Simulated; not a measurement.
# C5H8AlN at 2 levels of theory: results, times and hardware

C5H8AlN has 15 atoms, and is taken here as neutral and with spin multiplicity 1. A run at the r²SCAN-D4/def2-SVP level (142 basis functions) needed 6.3 s, on 2 threads of an AMD EPYC (Zen 3).

Neighbour distances include: Al–C 1.98 to 2.33 Å, C–N 1.15 Å, C–C 1.32 to 1.49 Å, Al–H 1.54 Å. Single points, computed with an electronic-structure code. Each run used 2 threads of an AMD EPYC (Zen 3).

| Method | Basis | Energy (hartree) | HOMO–LUMO gap (eV) | Wall time | Notes |
| --- | --- | --- | --- | --- | --- |
| r²SCAN-D4 | def2-SVP (142 functions) | −492.04213 | 4.55 | 6.3 s | no search from other starts |
| HF | STO-3G (47 functions) | −484.39079 | – | 0.76 s |  |

No ratio is drawn from the two times, since the runs differ in settings.

The r²SCAN-D4/def2-SVP run was launched with `dft run input.yaml --threads 2 --pin off --max-ram 5220MiB --events-out events.jsonl --progress --plain --runs-dir runs`.

Times are wall-clock times, each measured once on a host shared with other jobs, which makes it rough. The program was a development build of December 2026, and later builds may differ in speed. Unless noted, its times include a search for a lower state from other starts. The results hold for the settings shown, and need not be converged.
